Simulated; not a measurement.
# What PBE and r²SCAN cost for Mn5Ge3

The system is a crystal of composition Mn5Ge3. A relaxation at fixed volume at the r²SCAN level (16 atoms, 6×6×8 k mesh) took 3.6 min, on 8 threads of an AMD EPYC 7R43 (Zen 3). Every run below took under ten minutes.

Starting cell: 16 atoms, space group P6_3/mcm, edges of 7.131, 7.131 and 4.966 Å, angles of 90°, 90° and 120°, 13.67 Å³ per atom. Relaxation at fixed volume, computed with an electronic-structure code. Further output: populations. Settings: plane waves to 500 eV with PAW; a 6×6×8 k mesh; spin-polarised. r²SCAN took 3.6 min on 8 threads of an AMD EPYC 7R43 (Zen 3). Result: no gap, net moment 30.12 μB.

Starting cell: 16 atoms, space group P6_3/mcm, edges of 7.200, 7.200 and 4.998 Å, angles of 90°, 90° and 120°, 14.02 Å³ per atom. Relaxation of cell and atoms, run with an electronic-structure code. Further output: populations and fields on a grid. Settings: plane waves to 420 eV with PAW; a 6×6×8 k mesh; spin-polarised. PBE took 7.7 min on 4 threads of an Intel Xeon at 2.7 GHz. Result: relaxed volume 13.69 Å³/atom, no gap, net moment 26.65 μB.

The r²SCAN run was launched with `dft run input.yaml --threads 8 --pin off --max-ram 22528MiB --backend cpu --events-out ev --progress --plain --runs-dir out`.

Each time is the wall time of a single run on a host shared with other jobs, which makes it rough. The program was a development build of December 2026, and later builds may differ in speed. With spin, its times can include a search for a lower state. Results belong to these settings; their convergence is not shown here.
